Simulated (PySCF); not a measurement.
# Timings for C8H7ClO: mPW1PW91 and PBE0

C8H7ClO (SMILES Cc1cccc(C(=O)Cl)c1) has 17 atoms, and is taken here as neutral and with spin multiplicity 1. An NMR calculation at the PBE0/pcSseg-1 level (212 basis functions) finished in 41 s in PySCF, on 1 thread of an Intel Xeon Platinum 8488C (Sapphire Rapids). Every run below took under a minute.

Neighbour distances: C–Cl 1.79 Å, C–O 1.19 Å, C–C 1.39 to 1.50 Å, C–H 1.09 to 1.10 Å. NMR calculations, run with PySCF 2.14.0 (with in-house routines). Settings: pcSseg-1 (212 functions); density fitting. Each run used 1 thread of an Intel Xeon Platinum 8488C (Sapphire Rapids).

| Method | Mean C shielding (ppm) | Mean H shielding (ppm) | HOMO–LUMO gap (eV) | Wall time | Notes |
| --- | --- | --- | --- | --- | --- |
| PBE0 | 54.9 | 25.51 | 5.34 | 41 s | continuum solvent, water |
| mPW1PW91 | 54.9 | 25.77 | 5.54 | 43 s |  |

No ratio is drawn from the two times, since the runs differ in settings.

Times are wall-clock times, each measured once on a shared host, where other jobs can slow it. Results belong to these settings; their convergence is not shown here.
